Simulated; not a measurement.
# NaGa47O72 at 2 levels of theory: results, times and hardware

The system is a supercell of composition NaGa47O72. A run at the HSE06 level (120 atoms, 1×1×1 shifted k mesh) needed 71 s, on one NVIDIA GB200 GPU and 8 threads of an Arm Neoverse V2. Every run below took under five minutes.

Cell: 120 atoms, edges of 12.277, 9.142 and 11.621 Å, angles of 90°, 103.7° and 90°, 10.56 Å³ per atom. Single point with forces, populations and analysis of states, computed with an electronic-structure code. Settings: plane waves to 420 eV with PAW; a 1×1×1 shifted k mesh; no spin polarisation; symmetry off. HSE06 took 71 s on one NVIDIA GB200 GPU and 8 threads of an Arm Neoverse V2. Result: gap 0.26 eV, largest force 0.333 eV/Å.

At one k point in this cell, the results of HSE06 may be off.

Starting cell: 120 atoms, edges of 12.277, 9.142 and 11.621 Å, angles of 90°, 103.7° and 90°, 10.56 Å³ per atom. Its atoms' positions may differ from those above. Relaxation of the atoms, computed with an electronic-structure code. Further output: populations. Settings: plane waves to 420 eV with PAW; a 1×1×1 shifted k mesh; no spin polarisation; symmetry off. PBEsol took 8.9 s on one NVIDIA GB200 GPU and 8 threads of an Arm Neoverse V2. Result: gap 0.04 eV.

The HSE06 run was launched with `dft run in.yaml --threads 8 --pin off --max-ram 118750MiB --runs-dir r --events-out ev --progress --plain --backend cuda --devices 0, --max-vram 170GiB`.

Each time is the wall time of a single run on a shared host, where other jobs can slow it. Other jobs may have used the GPU too. The times of the program are those of a development build of December 2026. Gaps lie between the cell's highest filled and lowest empty level on the k mesh. Results belong to these settings; their convergence is not shown here.
